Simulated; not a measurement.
Timings for CH4O2SSi: LDA, CCSD(T) and more

CH4O2SSi (SMILES O[SiH]1OCS1) has 9 atoms, and is taken here as neutral and with spin multiplicity 1. A run at the CCSD(T)/def2-TZVPP level (233 basis functions) needed 75 s, on 4 threads of an Intel Xeon Platinum 8259CL (Cascade Lake). Every run below took under five minutes.

Neighbour distances include: Si–S 2.12 Å, Si–O 1.63 to 1.66 Å, C–S 1.85 Å, C–O 1.42 Å. Single points, run with an electronic-structure code. Each one ran with 4 threads of an Intel Xeon Platinum 8259CL (Cascade Lake).

Method        Basis                       Energy (hartree)  Correlation energy (hartree)  HOMO–LUMO gap (eV)  Dipole (D)  Wall time  Notes
LDA           def2-TZVPP (233 functions)  −874.89249        –                             5.03                –           1.4 s
revPBE-D4     def2-TZVPP (233 functions)  −878.67988        –                             5.16                –           2.1 s
B97M-V        def2-TZVPP (233 functions)  −878.63427        –                             5.74                –           8.0 s
r²SCAN-D4     def2-TZVPP (233 functions)  −878.70879        –                             5.67                1.29        4.4 s      also forces
CAM-B3LYP-D4  def2-TZVPP (233 functions)  −878.80944        –                             9.74                –           4.0 s
HSE06-D4      def2-TZVPP (233 functions)  −878.37157        –                             6.56                –           3.3 s
PBE0-D4       def2-TZVPP (233 functions)  −878.39460        –                             7.35                –           3.1 s
PBE-QIDH      def2-TZVPP (233 functions)  −878.19443        –                             –                   –           5.5 s      13 frozen orbitals
MP2           def2-QZVPP (431 functions)  −877.63052        −1.00192                      –                   –           19 s       13 frozen orbitals
RPA@PBE       def2-TZVPP (233 functions)  −878.01092        −1.47731                      –                   –           6.5 s      13 frozen orbitals
CCSD(T)       def2-TZVPP (233 functions)  −877.59721        −0.99820                      –                   –           75 s       13 frozen orbitals

At the same numerical settings on the same kind of machine, PBE-QIDH/def2-TZVPP took about 3.9 times as long as LDA/def2-TZVPP, RPA@PBE/def2-TZVPP about 4.7 times and CCSD(T)/def2-TZVPP about 53 times. No ratio to LDA/def2-TZVPP is drawn for r²SCAN-D4/def2-TZVPP or MP2/def2-QZVPP, since the runs differ in settings.

Times are wall-clock times, each measured once on a shared host, where other jobs can slow it. The program was a development build of December 2026, and later builds may differ in speed. Unless noted, its times include a search for a lower state from other starts. The results hold for the settings shown, and need not be converged.
